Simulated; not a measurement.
# What PBE and PBE0 cost for Pb2Te4

Pb2Te4 has 6 atoms, and is taken here with a charge of +1 and with spin multiplicity 2. A run at the PBE0-D4/def2-TZVP level (300 basis functions) finished in 62 s, on 4 threads of an Arm Neoverse V2, building on an earlier run. Every run below took under five minutes.

Neighbour distances: Pb–Te 2.98 to 3.12 Å, Te–Te 2.76 Å. Single points, run with an electronic-structure code. Settings: def2-TZVP (300 functions); unrestricted; no search from other starts; core potential; started from an earlier run. Each one ran with 4 threads of an Arm Neoverse V2.

| Method | Energy (hartree) | Wall time | Notes |
| --- | --- | --- | --- |
| PBE-D4 | −1457.96071 | 17 s | also forces |
| r²SCAN-D4 | −1458.49009 | 38 s |  |
| PBE0-D4 | −1457.94550 | 62 s |  |

No ratio to PBE-D4 is drawn for r²SCAN-D4 or PBE0-D4, since the runs differ in settings.

The PBE0-D4 run was launched with `dft run in.yaml --threads 4 --pin off --events-out ev --progress --plain --max-ram 6963MiB`.

Times are wall-clock times, each measured once on a host shared with other jobs, which makes it rough. The times of the program are those of a development build of December 2026. Results belong to these settings; their convergence is not shown here.
